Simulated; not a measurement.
# The cost of calculations on CH6BrGa

CH6BrGa has 9 atoms, and is taken here as neutral and with spin multiplicity 1. A run at the CCSD(T)/def2-TZVPP level (211 basis functions) took 1.8 min, on 4 threads of an Arm Neoverse V2.

Neighbour distances include: Ga–Br 2.93 Å, Ga–C 1.98 Å, Br–H 1.42 Å, Ga–H 1.57 Å. The geometry need not be a minimum. Single points, computed with an electronic-structure code. Each run used 4 threads of an Arm Neoverse V2.

| Method | Basis | Energy (hartree) | Correlation energy (hartree) | HOMO–LUMO gap (eV) | Wall time | Notes |
| --- | --- | --- | --- | --- | --- | --- |
| BLYP-D4 | def2-TZVPP (211 functions) | −4540.79701 | – | – | 1.6 s |  |
| PBE-D4 | def2-TZVPP (211 functions) | −4539.98280 | – | – | 1.6 s |  |
| B97M-V | def2-TZVPP (211 functions) | −4539.89973 | – | – | 8.0 s |  |
| r²SCAN-D4 | def2-TZVPP (211 functions) | −4540.67321 | – | – | 3.4 s |  |
| HF | STO-3G (47 functions) | −4486.41352 | – | – | 0.20 s |  |
| B3LYP-D4 | def2-TZVPP (211 functions) | −4540.82412 | – | – | 2.4 s |  |
| PBE0-D4 | def2-TZVPP (211 functions) | −4540.12371 | – | 6.98 | 2.8 s |  |
| ωB97M-V | def2-TZVPP (211 functions) | −4540.43648 | – | – | 8.0 s |  |
| PBE-QIDH | def2-TZVPP (211 functions) | −4539.47016 | – | – | 4.6 s | 19 frozen orbitals |
| MP2 | def2-QZVPP (415 functions) | −4538.41280 | −1.29665 | – | 17 s | 19 frozen orbitals |
| RPA@PBE | def2-TZVPP (211 functions) | −4538.12743 | −1.15875 | – | 3.9 s | 19 frozen orbitals |
| CCSD(T) | def2-TZVPP (211 functions) | −4537.79841 | −0.77445 | – | 1.8 min | 19 frozen orbitals |

At the same numerical settings on the same kind of machine, PBE-QIDH/def2-TZVPP took about 2.8 times as long as PBE-D4/def2-TZVPP, RPA@PBE/def2-TZVPP about 2.4 times and CCSD(T)/def2-TZVPP about 67 times. No ratio to PBE-D4/def2-TZVPP is drawn for MP2/def2-QZVPP, since the runs differ in settings.

The CCSD(T)/def2-TZVPP run was launched with `dft run in.yaml --threads 4 --pin off --events-out ev --progress --plain --max-ram 9574MiB`.

Times are wall-clock times, each measured once on a shared host, where other jobs can slow it. The times of the program are those of a development build of December 2026. Unless noted, its times include a search for a lower state from other starts. Results belong to these settings; their convergence is not shown here.
